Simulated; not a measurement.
C4H9CuS2: results and run times by method

C4H9CuS2 has 16 atoms, and is taken here as neutral and with spin multiplicity 1. A run at the CCSD(T)/def2-SVP level (168 basis functions) needed 60 s, on 4 threads of an Arm Neoverse V2, building on an earlier run. Every run below took under five minutes.

Neighbour distances include: Cu–S 2.15 to 2.24 Å, C–S 1.86 to 1.87 Å, C–C 1.53 to 1.54 Å, S–H 1.36 Å. Single points, run with an electronic-structure code. Settings: no search from other starts. Each one ran with 4 threads of an Arm Neoverse V2.

Method        Basis                      Energy (hartree)  Correlation energy (hartree)  HOMO–LUMO gap (eV)  Dipole (D)  Wall time  Notes
BLYP-D4       def2-TZVP (297 functions)  −2594.93694       –                             2.90                –           4.6 s      started from an earlier run
PBE-D4        def2-TZVP (297 functions)  −2594.12050       –                             2.92                –           4.8 s      started from an earlier run
r²SCAN-D4     def2-TZVP (297 functions)  −2594.74739       –                             3.30                7.35        11 s       started from an earlier run; also forces
HF            6-31G (107 functions)      −2590.27240       –                             10.68               –           0.95 s
CAM-B3LYP-D4  def2-TZVP (297 functions)  −2594.94368       –                             7.30                –           9.5 s      started from an earlier run
LC-ωPBE       def2-TZVP (297 functions)  −2594.36821       –                             9.80                –           6.0 s      started from an earlier run
PBE0-D4       def2-TZVP (297 functions)  −2594.20241       –                             4.95                –           9.5 s      started from an earlier run
MP2           def2-TZVP (297 functions)  −2592.30273       −1.47077                      –                   –           9.0 s      23 frozen orbitals; started from an earlier run
RPA@PBE       def2-TZVP (297 functions)  −2592.96311       −2.24802                      –                   –           14 s       23 frozen orbitals; started from an earlier run
CCSD(T)       def2-SVP (168 functions)   −2591.39584       −1.23866                      –                   –           60 s       23 frozen orbitals; started from an earlier run

No ratio to PBE-D4/def2-TZVP is drawn for the higher levels, because of different settings or a start from an earlier run.

The CCSD(T)/def2-SVP run was launched with:
    dft run in.yaml --threads 4 --pin off --events-out ev --progress --plain --max-ram 8704MiB

Each time is the wall time of a single run on a host shared with other jobs, which makes it rough. The program was a development build of December 2026, and later builds may differ in speed. Results belong to these settings; their convergence is not shown here.
